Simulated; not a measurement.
# The cost of calculations on C4H9FGeO

C4H9FGeO (SMILES C=C(CF)C[O][GeH3]) has 16 atoms, and is taken here as neutral and with spin multiplicity 1. A run at the r²SCAN-D4/def2-SVP level (161 basis functions) took 2.1 s, on 4 threads of an Arm Neoverse V2.

Neighbour distances include: Ge–O 1.75 Å, C–F 1.38 Å, C–O 1.42 Å, C–C 1.32 to 1.51 Å. Single points, computed with an electronic-structure code. Each one ran with 4 threads of an Arm Neoverse V2.

| Method | Basis | Energy (hartree) | Wall time | Notes |
| --- | --- | --- | --- | --- |
| r²SCAN-D4 | def2-SVP (161 functions) | −2409.17735 | 2.1 s | no search from other starts |
| HF | STO-3G (57 functions) | −2378.47108 | 0.24 s |  |

No cost ratio is given, since the runs differ in settings.

The r²SCAN-D4/def2-SVP run was launched with `dft run input.yaml --threads 4 --pin off --max-ram 7830MiB --events-out events.jsonl --progress --plain --runs-dir runs`.

Each time is the wall time of a single run on a shared host, where other jobs can slow it. The times of the program are those of a development build of December 2026. Unless noted, its times include a search for a lower state from other starts. Results belong to these settings; their convergence is not shown here.
